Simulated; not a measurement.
# C4H6O2Si at 3 levels of theory: results, times and hardware

C4H6O2Si (SMILES Oc1occc1[SiH3]) has 13 atoms, and is taken here as neutral and with spin multiplicity 1. A run at the CCSD(T)/def2-SVP level (132 basis functions) needed 22 s, on 2 threads of an Intel Xeon Platinum 8375C (Ice Lake). Every run below took under a minute.

Neighbour distances include: Si–C 1.86 Å, C–O 1.34 to 1.39 Å, C–C 1.37 to 1.45 Å, Si–H 1.50 to 1.51 Å. Single points, computed with an electronic-structure code. Each one ran with 2 threads of an Intel Xeon Platinum 8375C (Ice Lake).

| Method | Basis | Energy (hartree) | Correlation energy (hartree) | Wall time | Notes |
| --- | --- | --- | --- | --- | --- |
| MP2 | def2-TZVPP (312 functions) | −594.94203 | −1.22323 | 12 s | 11 frozen orbitals |
| CCSD(T) | def2-SVP (132 functions) | −594.33339 | −1.06888 | 22 s | 11 frozen orbitals |

No ratio is drawn from the two times, since the runs differ in settings.

Another geometry was used too. Neighbour distances include: Si–C 1.87 Å, C–O 1.34 to 1.36 Å, C–C 1.35 to 1.43 Å, Si–H 1.46 to 1.47 Å. Single point, computed with an electronic-structure code. Settings: def2-SVP (132 functions); no search from other starts. r²SCAN-D4 took 3.3 s on 2 threads of an Intel Xeon Platinum 8375C (Ice Lake). Result: energy −595.43705 hartree, HOMO–LUMO gap 4.89 eV.

The CCSD(T)/def2-SVP run was launched with `dft run input.yaml --threads 2 --pin off --max-ram 5220MiB --events-out events.jsonl --progress --plain --runs-dir runs`.

Times are wall-clock times, each measured once on a host shared with other jobs, which makes it rough. The times of the program are those of a development build of December 2026. Unless noted, its times include a search for a lower state from other starts. Results belong to these settings; their convergence is not shown here.
